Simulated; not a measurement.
# The cost of calculations on ZnNH2

ZnNH2 (SMILES [NH][ZnH]) has 4 atoms, and is taken here as neutral and with spin multiplicity 2. A run at the CCSD(T)/def2-TZVPP level (123 basis functions) needed 36 s, on 2 threads of an Arm Neoverse V1. Every run below took under a minute.

Neighbour distances: Zn–N 1.86 Å, Zn–H 1.53 Å, N–H 1.02 Å. Single points, computed with an electronic-structure code. Settings: def2-TZVPP (123 functions); unrestricted. Hardware for each run: 2 threads of an Arm Neoverse V1.

| Method | Energy (hartree) | Correlation energy (hartree) | Wall time | Notes |
| --- | --- | --- | --- | --- |
| PBE-D4 | −1834.95561 | – | 3.6 s |  |
| r²SCAN-D4 | −1835.24751 | – | 7.0 s |  |
| B3LYP-D4 | −1835.34764 | – | 4.0 s |  |
| PBE0-D4 | −1834.97494 | – | 3.8 s |  |
| ωB97M-V | −1835.16580 | – | 24 s |  |
| CCSD(T) | −1834.05669 | −0.68183 | 36 s | 10 frozen orbitals |

No ratio to PBE-D4 is drawn for the higher levels, because of different settings or searches for a lower state.

The CCSD(T) run was launched with `dft run in.yaml --threads 2 --pin off --events-out ev --progress --plain --max-ram 4352MiB`.

Each time is the wall time of a single run on a shared host, where other jobs can slow it. The program was a development build of December 2026, and later builds may differ in speed. Unless noted, its times include a search for a lower state from other starts. Results belong to these settings; their convergence is not shown here.
